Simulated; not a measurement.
What HF and r²SCAN cost for C3H4ClFSi

C3H4ClFSi (SMILES F[SiH]1C=CC1Cl) has 10 atoms, and is taken here as neutral and with spin multiplicity 1. A run at the r²SCAN-D4/def2-SVP level (112 basis functions) took 3.6 s, on 2 threads of an Intel Xeon at 2.7 GHz.

Neighbour distances include: C–Cl 1.79 Å, Si–F 1.61 Å, Si–C 1.89 to 1.94 Å, C–C 1.34 to 1.50 Å. Single points, computed with an electronic-structure code. Hardware for each run: 2 threads of an Intel Xeon at 2.7 GHz.

Method     Basis                     Energy (hartree)  Wall time  Notes
r²SCAN-D4  def2-SVP (112 functions)  −965.70563        3.6 s      no search from other starts
HF         STO-3G (42 functions)     −952.73702        0.49 s

No cost ratio is given, since the runs differ in settings.

The r²SCAN-D4/def2-SVP run was launched with:
    dft run input.yaml --threads 2 --pin off --max-ram 4350MiB --events-out events.jsonl --progress --plain --runs-dir runs

Each time is the wall time of a single run on a shared host, where other jobs can slow it. The times of the program are those of a development build of December 2026. Unless noted, its times include a search for a lower state from other starts. The results hold for the settings shown, and need not be converged.
